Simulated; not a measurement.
# C2STe: results and run times by method

C2STe (SMILES [C]#C[S]=[Te]) has 4 atoms, and is taken here as neutral and with spin multiplicity 3, which need not be its ground state. A run at the r²SCAN-D4/def2-SVP level (72 basis functions) took 9.7 s, on 1 thread of an Intel Xeon at 2.5 GHz (Skylake/Cascade Lake).

Neighbour distances: Te–S 2.33 Å, C–S 1.71 Å, C–C 1.21 Å. Single points, computed with an electronic-structure code. Settings: unrestricted. Hardware for each run: 1 thread of an Intel Xeon at 2.5 GHz (Skylake/Cascade Lake).

| Method | Basis | Energy (hartree) | Wall time | Notes |
| --- | --- | --- | --- | --- |
| r²SCAN-D4 | def2-SVP (72 functions) | −742.08174 | 9.7 s | no search from other starts; core potential |
| HF | STO-3G (46 functions) | −7014.96160 | 21 s |  |

No cost ratio is given, since the runs differ in settings. ⟨S²⟩ of the unrestricted determinant reaches 2.52, against 2.00 for a pure spin state.

The r²SCAN-D4/def2-SVP run was launched with `dft run input.yaml --threads 1 --pin off --max-ram 2610MiB --events-out events.jsonl --progress --plain --runs-dir runs`.

Times are wall-clock times, each measured once on a shared host, where other jobs can slow it. The times of the program are those of a development build of December 2026. Unless noted, its times include a search for a lower state from other starts. Results belong to these settings; their convergence is not shown here.
